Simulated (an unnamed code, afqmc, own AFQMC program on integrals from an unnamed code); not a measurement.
# How long does CCSDT(Q) take for CSi?

CSi has 2 atoms, and is taken here as neutral and with spin multiplicity 3, which need not be its ground state. A run at the CCSDT(Q)/aug-cc-pVDZ level (50 basis functions) took 50 s in the unnamed code, on 1 thread of an AMD EPYC 7R43 (Zen 3).

Neighbour distances: Si–C 1.67 Å. Single points, computed with the unnamed code.

| Method | Basis | Energy (hartree) | Correlation energy (hartree) | Wall time | Hardware | Notes |
| --- | --- | --- | --- | --- | --- | --- |
| PBE | aug-cc-pVDZ (50 functions) | −327.17726 | – | 3.1 s | 1 thread, AMD EPYC 7R43 (Zen 3) | unrestricted |
| r²SCAN | aug-cc-pVDZ (50 functions) | −327.32322 | – | 9.0 s | 1 thread, AMD EPYC 7R43 (Zen 3) | unrestricted |
| HF | aug-cc-pVDZ (50 functions) | −326.62306 | – | 1.6 s | 1 thread, AMD EPYC 7R43 (Zen 3) | unrestricted |
| HSE06 | aug-cc-pVDZ (50 functions) | −327.19283 | – | 2.5 s | 1 thread, AMD EPYC 7R43 (Zen 3) | unrestricted |
| PBE0 | aug-cc-pVDZ (50 functions) | −327.20106 | – | 1.8 s | 1 thread, AMD EPYC 7R43 (Zen 3) | unrestricted |
| ωB97M-V | aug-cc-pVDZ (50 functions) | −327.34432 | – | 6.5 s | 1 thread, AMD EPYC 7R43 (Zen 3) | unrestricted |
| B2PLYP | aug-cc-pVDZ (50 functions) | −327.21179 | – | 2.9 s | 1 thread, AMD EPYC 7R43 (Zen 3) | 6 frozen orbitals; unrestricted |
| RPA@PBE | aug-cc-pVDZ (50 functions) | −326.90929 | −0.32110 | 5.5 s | 1 thread, AMD EPYC 7R43 (Zen 3) | 6 frozen orbitals; unrestricted |
| MRCISD+Q(2,5) | STO-3G (14 functions) | −322.88357 | – | 1.0 s | 1 thread, AMD EPYC 7R43 (Zen 3) | restricted open-shell |
| CCSD(T) | aug-cc-pVDZ (50 functions) | −326.81545 | −0.19239 | 9.0 s | 1 thread, AMD EPYC 7R43 (Zen 3) | 6 frozen orbitals; unrestricted |
| CCSD(T) | aug-cc-pVTZ (96 functions) | −326.86582 | −0.24227 | 14 s | 1 × NVIDIA H100 + 2 threads, AMD EPYC 7R13 (Zen 3) | 6 frozen orbitals; restricted open-shell; also forces |
| CCSDT(Q) | aug-cc-pVDZ (50 functions) | −326.81940 | −0.19633 | 50 s | 1 thread, AMD EPYC 7R43 (Zen 3) | 6 frozen orbitals; unrestricted |

No ratio to PBE/aug-cc-pVDZ is drawn for the higher levels, because of different hardware or settings or searches for a lower state. ⟨S²⟩ of the unrestricted determinant reaches 2.44, against 2.00 for a pure spin state. CCSDT(Q)/aug-cc-pVDZ lies 3.95 millihartree below CCSD(T)/aug-cc-pVDZ. The T1 diagnostic reaches 0.097, so coupled cluster is less dependable here than usual.

Another geometry was used too. Neighbour distances: Si–C 1.71 Å. Single points, computed with the unnamed code.

| Method | Basis | Energy (hartree) | Correlation energy (hartree) | Wall time | Hardware | Notes |
| --- | --- | --- | --- | --- | --- | --- |
| PBE | cc-pVTZ (64 functions) | −327.19665 | – | 2.2 s | 1 thread, Arm Neoverse V2 | unrestricted |
| MP2 | def2-SVP (32 functions) | −326.62258 | −0.12695 | 1.1 s | 1 thread, Intel Xeon Platinum 8259CL (Cascade Lake) | 6 frozen orbitals; unrestricted; density fitting; also forces |
| full CI | cc-pVDZ (32 functions) | −326.81396 | – | 33 s | 1 × NVIDIA H100 + 1 thread, AMD EPYC 7R13 (Zen 3) | 6 frozen orbitals; restricted open-shell |

No ratio to PBE/cc-pVTZ is drawn for MP2/def2-SVP or full CI/cc-pVDZ, since the runs differ in hardware and settings. ⟨S²⟩ of the unrestricted determinant reaches 2.52, against 2.00 for a pure spin state.

The geometry is the same as just above. Single point, run with afqmc (an in-house AFQMC program). Settings: cc-pVTZ (64 functions); unrestricted; 8 correlated electrons; integrals made beforehand. AFQMC/HF (phaseless, with the HF trial state; statistical error 0.82 millihartree) result: energy −326.86542 hartree.

The CCSDT(Q)/aug-cc-pVDZ run was launched with `dft run in.yaml --threads 1 --pin off --events-out ev --progress --plain --max-ram 2393MiB`.

Each time is the wall time of a single run on a host shared with other jobs, which makes it rough. Other jobs may have used the GPU too. The times of the unnamed code are those of a development build of December 2026. Unless noted, its times include a search for a lower state from other starts. The results hold for the settings shown, and need not be converged.
